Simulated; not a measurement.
Timings for Zr5Ti3Si8: PBE and r²SCAN

The system is a crystal of composition Zr5Ti3Si8. A relaxation of cell and atoms at the r²SCAN level (16 atoms, 6×6×6 k mesh) took 11 min, on 2 threads of a virtual AMD Turin (Zen 5).

Starting cell: 16 atoms, space group Cm, edges of 6.397, 6.397 and 6.815 Å, angles of 90°, 90° and 108.5°, 16.53 Å³ per atom. Relaxation of cell and atoms, computed with an electronic-structure code. Settings: plane waves to 500 eV with PAW; a 6×6×6 k mesh; no spin polarisation. r²SCAN took 11 min on 2 threads of a virtual AMD Turin (Zen 5). Result: relaxed volume 16.61 Å³/atom, no gap.

Starting cell: 16 atoms, space group Cm, edges of 6.412, 6.412 and 6.834 Å, angles of 90°, 90° and 108.5°, 16.65 Å³ per atom. Relaxation of cell and atoms, computed with an electronic-structure code. Settings: plane waves to 420 eV with PAW; a 6×6×6 k mesh; no spin polarisation. PBE took 9.0 min on 2 threads of an AMD EPYC 7R43 (Zen 3). Result: relaxed volume 16.75 Å³/atom, no gap.

The r²SCAN run was launched with:
    dft run input.yaml --threads 2 --pin off --max-ram 5120MiB --backend cpu --events-out ev --progress --plain --runs-dir out

Times are wall-clock times, each measured once on a shared host, where other jobs can slow it. The times of the program are those of a development build of December 2026. The results hold for the settings shown, and need not be converged.
